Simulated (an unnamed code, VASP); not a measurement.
# MgWO4: results and run times by method

The system is a crystal of composition MgWO4. A run at the r²SCAN+U level (12 atoms, 5×5×5 k mesh) finished in 15 min in VASP, with 1 MPI rank on an Intel Xeon Platinum 8488C (Sapphire Rapids).

Starting cell: 12 atoms, space group P2/c, edges of 4.734, 5.751 and 4.972 Å, angles of 90°, 90.7° and 90°, 11.28 Å³ per atom. Relaxation of cell and atoms, computed with the unnamed code. Settings: plane waves to 420 eV with PAW; a 6×4×6 k mesh; no spin polarisation; PBE. Result: relaxed volume 11.29 Å³/atom, gap 3.32 eV.

Another cell: 12 atoms, space group P2/c, edges of 4.670, 5.653 and 4.911 Å, angles of 90°, 90.9° and 90°, 10.80 Å³ per atom. Single point with forces and stress, run with VASP 6.6.1. Settings: plane waves to 660 eV with PAW (Mg, O, W_sv); a 5×5×5 k mesh; no spin polarisation. r²SCAN+U (U = 0.74 eV on W) took 15 min with 1 MPI rank on an Intel Xeon Platinum 8488C (Sapphire Rapids). Result: gap 3.91 eV, pressure 4.4 GPa, largest force 1.139 eV/Å.

The forces show that the atoms are well away from equilibrium. The time of r²SCAN+U includes a first step with PBE, which took 6.3 min. A busy host probably lengthened the run of r²SCAN+U.

Each step of the r²SCAN+U run was launched with `mpirun -np 1 vasp_std > vasp.out`.

Each time is the wall time of a single run on a host shared with other jobs, which makes it rough. The unnamed code was a development build of December 2026. Gaps are read on the k mesh, which can miss the band edges. Results belong to these settings; their convergence is not shown here.
